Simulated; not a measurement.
# How long does CCSD(T) take for C4H4ClF2N?

C4H4ClF2N (SMILES N#CCC(F)(F)CCl) has 12 atoms, and is taken here as neutral and with spin multiplicity 1. A run at the CCSD(T)/def2-SVP level (136 basis functions) finished in 29 s, on 4 threads of an Arm Neoverse V2.

Neighbour distances include: C–Cl 1.79 Å, C–F 1.36 Å, C–N 1.16 Å, C–C 1.46 to 1.53 Å. Single points, computed with an electronic-structure code. Each run used 4 threads of an Arm Neoverse V2.
- MP2 (def2-TZVPP, 315 functions; 12 frozen orbitals): 8.7 s; energy −868.32158 hartree, correlation energy −1.51768 hartree
- CCSD(T) (def2-SVP, 136 functions; 12 frozen orbitals): 29 s; energy −867.42870 hartree, correlation energy −1.27101 hartree

No ratio is drawn from the two times, since the runs differ in settings.

Another geometry was used too. Neighbour distances include: C–Cl 1.78 Å, C–F 1.36 Å, C–N 1.14 Å, C–C 1.44 to 1.54 Å. Single point, computed with an electronic-structure code. Settings: def2-SVP (136 functions); no search from other starts. r²SCAN-D4 took 1.9 s on 4 threads of an Arm Neoverse V2. Result: energy −868.76465 hartree.

The CCSD(T)/def2-SVP run was launched with `dft run input.yaml --threads 4 --pin off --max-ram 7830MiB --events-out events.jsonl --progress --plain --runs-dir runs`.

Times are wall-clock times, each measured once on a host shared with other jobs, which makes it rough. The program was a development build of December 2026, and later builds may differ in speed. Unless noted, its times include a search for a lower state from other starts. Results belong to these settings; their convergence is not shown here.
